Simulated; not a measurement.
# Timings for C5H7BF2: r²SCAN, CCSD(T) and more

C5H7BF2 (SMILES FB(F)C1=CCCC1) has 15 atoms, and is taken here as neutral and with spin multiplicity 1. A run at the CCSD(T)/def2-SVP level (147 basis functions) finished in 21 s, on 4 threads of an Intel Xeon Platinum 8488C (Sapphire Rapids).

Neighbour distances: B–F 1.33 Å, C–C 1.35 to 1.55 Å, B–C 1.54 Å, C–H 1.09 to 1.11 Å. Single points, run with an electronic-structure code. Each one ran with 4 threads of an Intel Xeon Platinum 8488C (Sapphire Rapids).
- MP2 (def2-TZVPP, 346 functions; 8 frozen orbitals): 7.5 s; energy −418.68048 hartree, correlation energy −1.40504 hartree
- CCSD(T) (def2-SVP, 147 functions; 8 frozen orbitals): 21 s; energy −417.99866 hartree, correlation energy −1.21061 hartree

No ratio is drawn from the two times, since the runs differ in settings.

Another geometry was used too. Neighbour distances: B–F 1.32 Å, C–C 1.34 to 1.54 Å, B–C 1.54 Å, C–H 1.08 to 1.09 Å. Single point, run with an electronic-structure code. Settings: def2-SVP (147 functions); no search from other starts. r²SCAN-D4 took 1.1 s on 4 threads of an Intel Xeon Platinum 8488C (Sapphire Rapids). Result: energy −418.86777 hartree.

The CCSD(T)/def2-SVP run was launched with `dft run input.yaml --threads 4 --pin off --max-ram 7830MiB --events-out events.jsonl --progress --plain --runs-dir runs`.

Each time is the wall time of a single run on a shared host, where other jobs can slow it. The times of the program are those of a development build of December 2026. Unless noted, its times include a search for a lower state from other starts. The results hold for the settings shown, and need not be converged.
